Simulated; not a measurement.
# C4H10O2S: results and run times by method

C4H10O2S has 17 atoms, and is taken here with a charge of +1 and with spin multiplicity 2. A run at the CCSD(T)/def2-TZVPP level (368 basis functions) took 2.8 min, on one NVIDIA H100 GPU and 2 threads of an AMD EPYC 7R13 (Zen 3). Every run below took under five minutes.

Neighbour distances: S–O 1.44 Å, C–S 1.77 to 1.80 Å, C–C 1.52 Å, C–H 1.09 Å. Single points, computed with an electronic-structure code. Settings: unrestricted. Each run used one NVIDIA H100 GPU and 2 threads of an AMD EPYC 7R13 (Zen 3).

| Method | Basis | Energy (hartree) | Correlation energy (hartree) | Wall time | Notes |
| --- | --- | --- | --- | --- | --- |
| PBE-D4 | def2-TZVPP (368 functions) | −706.33123 | – | 7.0 s |  |
| r²SCAN-D4 | def2-TZVPP (368 functions) | −706.67116 | – | 6.5 s |  |
| B3LYP-D4 | def2-TZVPP (368 functions) | −706.88996 | – | 5.0 s |  |
| PBE0-D4 | def2-TZVPP (368 functions) | −706.36978 | – | 4.6 s |  |
| ωB97M-V | def2-TZVPP (368 functions) | −706.68462 | – | 11 s |  |
| B2PLYP | def2-TZVPP (368 functions) | −706.46245 | – | 7.5 s | 11 frozen orbitals |
| MP2 | def2-QZVPP (712 functions) | −705.74914 | −1.40329 | 24 s | 11 frozen orbitals |
| CCSD(T) | def2-TZVPP (368 functions) | −705.75728 | −1.43965 | 2.8 min | 11 frozen orbitals |

No ratio to PBE-D4/def2-TZVPP is drawn for the higher levels, because of different settings or searches for a lower state. The T1 diagnostic reaches 0.057, so coupled cluster is less dependable here than usual.

The CCSD(T)/def2-TZVPP run was launched with `dft run in.yaml --threads 2 --pin off --events-out ev --progress --plain --max-ram 20480MiB --backend cuda --devices 0, --max-vram 18GiB`.

Times are wall-clock times, each measured once on a host shared with other jobs, which makes it rough. Other jobs may have used the GPU too. The times of the program are those of a development build of December 2026. Unless noted, its times include a search for a lower state from other starts. Results belong to these settings; their convergence is not shown here.
